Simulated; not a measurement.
# The cost of calculations on C3H4BF

C3H4BF has 9 atoms, and is taken here as neutral and with spin multiplicity 1. A run at the CCSD(T)/def2-SVP level (90 basis functions) took 4.5 s, on 2 threads of an Intel Xeon Platinum 8259CL (Cascade Lake). Every run below took under ten seconds.

Neighbour distances include: C–F 1.35 Å, C–C 1.29 to 1.40 Å, B–C 1.69 to 1.79 Å, C–H 1.09 to 1.11 Å. Single points, computed with an electronic-structure code. Each one ran with 2 threads of an Intel Xeon Platinum 8259CL (Cascade Lake).

| Method | Basis | Energy (hartree) | Correlation energy (hartree) | Wall time | Notes |
| --- | --- | --- | --- | --- | --- |
| MP2 | def2-TZVPP (211 functions) | −240.85558 | −0.84063 | 4.8 s | 5 frozen orbitals |
| CCSD(T) | def2-SVP (90 functions) | −240.47088 | −0.73686 | 4.5 s | 5 frozen orbitals |

No cost ratio is given, since the runs differ in settings.

The CCSD(T)/def2-SVP run was launched with `dft run input.yaml --threads 2 --pin off --max-ram 5220MiB --events-out events.jsonl --progress --plain --runs-dir runs`.

Each time is the wall time of a single run on a host shared with other jobs, which makes it rough. The times of the program are those of a development build of December 2026. Unless noted, its times include a search for a lower state from other starts. Results belong to these settings; their convergence is not shown here.
